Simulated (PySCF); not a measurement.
# C4H10FNOSi: results and run times by method

C4H10FNOSi (SMILES COC1[SiH2]NCC1F) has 18 atoms, and is taken here as neutral and with spin multiplicity 1. A TDDFT calculation at the PBE0/def2-SVPD level (250 basis functions) finished in 46 s in PySCF, on 1 thread of an Arm Neoverse V2. Every run below took under a minute.

Neighbour distances include: Si–N 1.72 Å, Si–C 1.91 Å, C–F 1.39 Å, C–O 1.41 Å. TDDFT calculations with polarisability, run with PySCF 2.14.0 (with in-house routines). Settings: def2-SVPD (250 functions); density fitting. Each one ran with 1 thread of an Arm Neoverse V2.
- CAM-B3LYP (3 singlets): 40 s; lowest singlet excitation 5.84 eV, HOMO–LUMO gap 9.26 eV
- PBE0 (6 singlets and 2 triplets; also fields on a grid): 46 s; lowest singlet excitation 5.65 eV, HOMO–LUMO gap 7.04 eV

No cost ratio is given, since the runs differ in settings.

Times are wall-clock times, each measured once on a host shared with other jobs, which makes it rough. Results belong to these settings; their convergence is not shown here.
